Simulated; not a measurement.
What r²SCAN and CCSD(T) cost for CuGeO

CuGeO (SMILES [Cu][O+]=[Ge]) has 3 atoms, and is taken here with a charge of +1 and with spin multiplicity 1. A run at the CCSD(T)/def2-TZVPP level (143 basis functions) finished in 18 s, on 2 threads of an Intel Xeon Platinum 8259CL (Cascade Lake). Every run below took under a minute.

Neighbour distances: Ge–O 1.66 Å, Cu–O 1.82 Å. Single points, run with an electronic-structure code. Each run used 2 threads of an Intel Xeon Platinum 8259CL (Cascade Lake).

Method   Basis                       Energy (hartree)  Correlation energy (hartree)  HOMO–LUMO gap (eV)  Wall time  Notes
PBE0     def2-TZVPD (142 functions)  −3791.97574       –                             5.46                3.9 s      also forces
CCSD(T)  def2-TZVPP (143 functions)  −3790.22640       −1.20572                      –                   18 s       15 frozen orbitals

No cost ratio is given, since the runs differ in settings.

Another geometry was used too. Neighbour distances: Ge–O 1.61 Å, Cu–O 1.88 Å. Single point, computed with an electronic-structure code. Settings: def2-SVP (77 functions); no search from other starts. r²SCAN-D4 took 1.5 s on 2 threads of an Intel Xeon Platinum 8259CL (Cascade Lake). Result: energy −3791.90392 hartree, HOMO–LUMO gap 2.92 eV.

The CCSD(T)/def2-TZVPP run was launched with:
    dft run input.yaml --threads 2 --pin off --max-ram 4350MiB --events-out events.jsonl --progress --plain --runs-dir runs

Times are wall-clock times, each measured once on a shared host, where other jobs can slow it. The program was a development build of December 2026, and later builds may differ in speed. Unless noted, its times include a search for a lower state from other starts. The results hold for the settings shown, and need not be converged.
